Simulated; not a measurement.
# How long does PBE0 take for InN3H6?

InN3H6 has 10 atoms, and is taken here as neutral and with spin multiplicity 3, which need not be its ground state. A run at the PBE0-D4/def2-TZVP level (179 basis functions) took 11 s, on 4 threads of an Arm Neoverse V2.

Neighbour distances: In–N 2.07 Å, N–H 1.03 Å. Single points, computed with an electronic-structure code. Settings: def2-TZVP (179 functions); unrestricted; no search from other starts; core potential. Hardware for each run: 4 threads of an Arm Neoverse V2.
- PBE-D4 (started from an earlier run): 3.3 s; energy −357.77241 hartree
- r²SCAN-D4 (started from an earlier run): 7.5 s; energy −357.93958 hartree
- PBE0-D4: 11 s; energy −357.75765 hartree

No ratio to PBE-D4 is drawn for r²SCAN-D4 or PBE0-D4, because of different settings or a start from an earlier run.

The PBE0-D4 run was launched with `dft run in.yaml --threads 4 --pin off --events-out ev --progress --plain --max-ram 3916MiB`.

Times are wall-clock times, each measured once on a host shared with other jobs, which makes it rough. The times of the program are those of a development build of December 2026. The results hold for the settings shown, and need not be converged.
